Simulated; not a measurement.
# The cost of calculations on C7H6ClP

C7H6ClP (SMILES C=Cc1ccc(Cl)pc1) has 15 atoms, and is taken here as neutral and with spin multiplicity 1. A run at the r²SCAN-D4/def2-SVP level (164 basis functions) needed 8.1 s, on 2 threads of an Intel Xeon at 2.5 GHz (Skylake/Cascade Lake). Every run below took under ten seconds.

Neighbour distances: C–Cl 1.74 Å, C–P 1.73 to 1.74 Å, C–C 1.33 to 1.46 Å, C–H 1.08 Å. Single points, computed with an electronic-structure code. Each one ran with 2 threads of an Intel Xeon at 2.5 GHz (Skylake/Cascade Lake).
- r²SCAN-D4 (def2-SVP, 164 functions; no search from other starts): 8.1 s; energy −1071.21660 hartree, HOMO–LUMO gap 3.41 eV
- HF (STO-3G, 59 functions): 1.6 s; energy −1056.75207 hartree

No ratio is drawn from the two times, since the runs differ in settings.

The r²SCAN-D4/def2-SVP run was launched with `dft run input.yaml --threads 2 --pin off --max-ram 5220MiB --events-out events.jsonl --progress --plain --runs-dir runs`.

Times are wall-clock times, each measured once on a host shared with other jobs, which makes it rough. The program was a development build of December 2026, and later builds may differ in speed. Unless noted, its times include a search for a lower state from other starts. Results belong to these settings; their convergence is not shown here.
